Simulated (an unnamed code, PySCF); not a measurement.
# C3H2N at 3 levels of theory: results, times and hardware

C3H2N (SMILES [CH-]=C=C=N) has 6 atoms, and is taken here with a charge of −1 and with spin multiplicity 1.

Neighbour distances: C–N 1.27 Å, C–C 1.29 to 1.31 Å, N–H 1.05 Å, C–H 1.11 Å. Single points, run with the unnamed code. Each one ran with 1 thread of an Intel Xeon at 2.5 GHz (Skylake/Cascade Lake).

| Method | Basis | Energy (hartree) | Wall time | Notes |
| --- | --- | --- | --- | --- |
| r²SCAN-D4 | def2-SVPD (96 functions) | −169.92854 | 2.5 s | no search from other starts |
| HF | STO-3G (22 functions) | −166.74635 | 0.25 s |  |

No cost ratio is given, since the runs differ in settings.

Another geometry was used too. Neighbour distances: C–N 1.24 Å, C–C 1.23 to 1.36 Å, N–H 1.02 Å, C–H 1.08 Å. Single point, computed with PySCF 2.14.0 (with in-house routines). Settings: ma-def2-TZVP (152 functions); density fitting; PBE0-D3(BJ). Result: energy −169.99466 hartree, HOMO–LUMO gap 1.80 eV.

The highest filled level lies above zero in at least one run, where the extra charge is then held only by the finite basis.

The r²SCAN-D4/def2-SVPD run was launched with `dft run input.yaml --threads 1 --pin off --max-ram 2610MiB --events-out events.jsonl --progress --plain --runs-dir runs`.

Times are wall-clock times, each measured once on a shared host, where other jobs can slow it. The unnamed code was a development build of December 2026, and later builds may differ in speed. Unless noted, its times include a search for a lower state from other starts. The results hold for the settings shown, and need not be converged.
